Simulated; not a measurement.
Timings for CH3Cl3SSiZn: PBE, CCSD(T) and more

CH3Cl3SSiZn has 10 atoms, and is taken here with a charge of +1 and with spin multiplicity 2. A run at the CCSD(T)/def2-TZVPP level (347 basis functions) took 85 s, on one NVIDIA H100 GPU and 2 threads of an AMD EPYC 7R13 (Zen 3).

Neighbour distances include: Zn–S 2.22 Å, Zn–C 1.93 Å, Si–Cl 2.03 to 2.08 Å, Si–S 2.07 Å. Single points, run with an electronic-structure code. Settings: unrestricted. Hardware for each run: one NVIDIA H100 GPU and 2 threads of an AMD EPYC 7R13 (Zen 3).

Method     Basis                       Energy (hartree)  Correlation energy (hartree)  Wall time  Notes
PBE-D4     def2-TZVPP (347 functions)  −3886.38050       –                             17 s
r²SCAN-D4  def2-TZVPP (347 functions)  −3887.39262       –                             13 s
B3LYP-D4   def2-TZVPP (347 functions)  −3887.70657       –                             13 s
PBE0-D4    def2-TZVPP (347 functions)  −3886.56190       –                             18 s
ωB97M-V    def2-TZVPP (347 functions)  −3887.33545       –                             13 s
B2PLYP     def2-TZVPP (347 functions)  −3886.60135       –                             14 s       35 frozen orbitals
MP2        def2-QZVPP (597 functions)  −3884.09660       −1.62873                      14 s       35 frozen orbitals
CCSD(T)    def2-TZVPP (347 functions)  −3883.95712       −1.59157                      85 s       35 frozen orbitals

No ratio to PBE-D4/def2-TZVPP is drawn for the higher levels, because of different settings or searches for a lower state.

The CCSD(T)/def2-TZVPP run was launched with:
    dft run in.yaml --threads 2 --pin off --events-out ev --progress --plain --max-ram 20480MiB --backend cuda --devices 0, --max-vram 18GiB

Times are wall-clock times, each measured once on a host shared with other jobs, which makes it rough. Other jobs may have used the GPU too. The program was a development build of December 2026, and later builds may differ in speed. Unless noted, its times include a search for a lower state from other starts. Results belong to these settings; their convergence is not shown here.
